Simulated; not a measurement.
The cost of calculations on GaAl3N4

The system is a crystal of composition GaAl3N4. A run at the HSE06 level (8 atoms, 4×6×4 k mesh) needed 94 s, on 4 threads of an Arm Neoverse V2. Every run below took under five minutes.

Cell: 8 atoms, space group Pm, edges of 5.038, 3.125 and 5.410 Å, angles of 90°, 10.65 Å³ per atom. Single points with forces, stress and bands on a path, computed with an electronic-structure code. Settings: no spin polarisation. Each one ran with 4 threads of an Arm Neoverse V2.

Method  Basis        k mesh  Gap (eV)  Pressure (GPa)  Largest force (eV/Å)  Wall time  Notes
PBE     PAW, 420 eV  6×8×6   3.58      5.1             0.085                 8.6 s
r²SCAN  PAW, 500 eV  6×8×6   4.15      0.0             0.001                 14 s
HSE06   PAW, 420 eV  4×6×4   4.93      −0.5            0.043                 94 s       also fields on a grid
PBE0    PAW, 420 eV  4×6×4   5.65      −0.6            0.043                 1.8 min    also fields on a grid

No ratio to PBE is drawn for r²SCAN, HSE06 or PBE0, since the runs differ in settings.

Starting cell: 8 atoms, space group Pm, edges of 5.083, 3.151 and 5.455 Å, angles of 90°, 10.92 Å³ per atom. Relaxation of cell and atoms, computed with an electronic-structure code. Settings: plane waves to 500 eV with PAW; a 4×8×4 k mesh; no spin polarisation. r²SCAN took 23 s on 4 threads of an Arm Neoverse V2. Result: relaxed volume 10.65 Å³/atom, gap 4.15 eV.

The HSE06 run was launched with:
    dft run input.yaml --threads 4 --pin off --max-ram 6451MiB --backend cpu --events-out ev --progress --plain --runs-dir out

Each time is the wall time of a single run on a host shared with other jobs, which makes it rough. The program was a development build of December 2026, and later builds may differ in speed. Gaps are read on the k mesh, which can miss the band edges. The results hold for the settings shown, and need not be converged.
